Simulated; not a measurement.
# What PBE and CCSD cost for PdN

PdN has 2 atoms, and is taken here with a charge of +1 and with spin multiplicity 1. A run at the CCSD/def2-TZVP level (71 basis functions) needed 3.1 s, on 1 thread of an AMD EPYC.

Neighbour distances: Pd–N 1.80 Å. Single points, computed with an electronic-structure code. Settings: core potential.

| Method | Basis | Energy (hartree) | Correlation energy (hartree) | Wall time | Hardware | Notes |
| --- | --- | --- | --- | --- | --- | --- |
| PBE | def2-TZVPP (87 functions) | −182.17430 | – | 34 s | 1 thread, AMD EPYC 7R13 (Zen 3) | unrestricted |
| r²SCAN | def2-TZVPP (87 functions) | −182.22691 | – | 60 s | 1 thread, AMD EPYC 7R13 (Zen 3) | unrestricted |
| HF | def2-TZVPP (87 functions) | −181.12826 | – | 17 s | 1 thread, AMD EPYC 7R13 (Zen 3) | unrestricted |
| B3LYP | def2-TZVPP (87 functions) | −182.25104 | – | 27 s | 1 thread, AMD EPYC 7R13 (Zen 3) | unrestricted |
| PBE0 | def2-TZVPP (87 functions) | −182.13340 | – | 24 s | 1 thread, AMD EPYC 7R13 (Zen 3) | unrestricted |
| ωB97M-V | def2-TZVPP (87 functions) | −182.10622 | – | 2.4 min | 1 thread, AMD EPYC 7R13 (Zen 3) | unrestricted |
| B2PLYP | def2-TZVPP (87 functions) | −181.98199 | – | 37 s | 1 thread, AMD EPYC 7R13 (Zen 3) | 5 frozen orbitals; unrestricted |
| B2PLYP | def2-QZVPP (145 functions) | −181.99798 | – | 25 s | 1 × NVIDIA H100 + 2 threads, AMD EPYC 7R13 (Zen 3) | 5 frozen orbitals; unrestricted |
| MP2 | def2-SVP (45 functions) | −181.28433 | −0.36622 | 5.5 s | 1 thread, AMD EPYC | 5 frozen orbitals |
| RPA@PBE | def2-TZVPP (87 functions) | −181.80270 | −0.75874 | 40 s | 1 thread, AMD EPYC 7R13 (Zen 3) | 5 frozen orbitals; unrestricted |
| CCSD | def2-TZVP (71 functions) | −181.48167 | −0.45837 | 3.1 s | 1 thread, AMD EPYC | 5 frozen orbitals; no search from other starts |

No ratio to PBE/def2-TZVPP is drawn for the higher levels, because of different hardware or settings or searches for a lower state. ⟨S²⟩ of the unrestricted determinant reaches 1.69, against 0.00 for a pure spin state. The T1 diagnostic reaches 0.065, so coupled cluster is less dependable here than usual.

The CCSD/def2-TZVP run was launched with `dft run in.yaml --threads 1 --pin off --events-out ev --progress --plain --max-ram 2393MiB`.

Times are wall-clock times, each measured once on a host shared with other jobs, which makes it rough. Other jobs may have used the GPU too. The times of the program are those of a development build of December 2026. Unless noted, its times include a search for a lower state from other starts. The results hold for the settings shown, and need not be converged.
